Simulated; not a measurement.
# Timings for YGa63O95: PBE, HSE06 and more

The system is a supercell of composition YGa63O95. A run at the HSE06 level (159 atoms, 1×1×1 k mesh) finished in 37 s, on one NVIDIA H100 GPU and 4 threads of an AMD EPYC 7R13 (Zen 3). Every run below took under a minute.

Cell: 159 atoms, edges of 12.456, 12.333 and 11.754 Å, angles of 90°, 103.7° and 90°, 11.03 Å³ per atom. Single points with forces, computed with an electronic-structure code. Settings: no spin polarisation. Hardware for each run: one NVIDIA H100 GPU and 4 threads of an AMD EPYC 7R13 (Zen 3).
- PBE (plane waves to 420 eV with PAW (an earlier set); 1×1×1 shifted mesh): 3.2 s; gap 2.28 eV, largest force 0.226 eV/Å
- r²SCAN (plane waves to 500 eV with PAW (an earlier set); 1×1×1 mesh): 3.9 s; gap 2.25 eV, largest force 0.298 eV/Å
- HSE06 (plane waves to 420 eV with PAW (an earlier set); 1×1×1 mesh): 37 s; gap 2.94 eV, largest force 0.301 eV/Å

No ratio to PBE is drawn for r²SCAN or HSE06, since the runs differ in settings.

Each time is the wall time of a single run on a shared host, where other jobs can slow it. Other jobs may have used the GPU too. The program was a development build of December 2026, and later builds may differ in speed. Gaps lie between the cell's highest filled and lowest empty level on the k mesh. The results hold for the settings shown, and need not be converged.
